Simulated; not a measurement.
# The cost of calculations on Ge19Si5O48

The system is a periodic cell of composition Ge19Si5O48. A run at the HSE06 level (72 atoms, 1×1×1 k mesh) took 7.2 min, on 7 threads of an Arm Neoverse V2.

Starting cell: 72 atoms, space group P1, edges of 9.966, 9.966 and 11.285 Å, angles of 90°, 90° and 120°, 13.48 Å³ per atom. Relaxation of the atoms and part of the cell, computed with an electronic-structure code. Further output: populations. Settings: plane waves to 420 eV with PAW; a 1×1×1 shifted k mesh; no spin polarisation. PBEsol took 2.3 min on 7 threads of an Arm Neoverse V2. Result: relaxed volume 13.42 Å³/atom, gap 4.71 eV.

A busy host probably lengthened the run of PBEsol.

Another cell: 72 atoms, space group P1, edges of 9.942, 9.970 and 11.253 Å, angles of 90°, 90° and 120°, 13.42 Å³ per atom. Single point with forces, populations and analysis of states, run with an electronic-structure code. Settings: plane waves to 420 eV with PAW; a 1×1×1 k mesh; no spin polarisation. HSE06 took 7.2 min on 7 threads of an Arm Neoverse V2. Result: gap 5.58 eV, largest force 0.467 eV/Å.

The HSE06 run was launched with `dft run in.yaml --threads 7 --pin off --max-ram 13300MiB --runs-dir r --events-out ev --progress --plain`.

Times are wall-clock times, each measured once on a shared host, where other jobs can slow it. The program was a development build of December 2026, and later builds may differ in speed. Gaps are read on the k mesh, which can miss the band edges. The 1×1×1 mesh is coarse, and a denser one would cost more. Results belong to these settings; their convergence is not shown here.
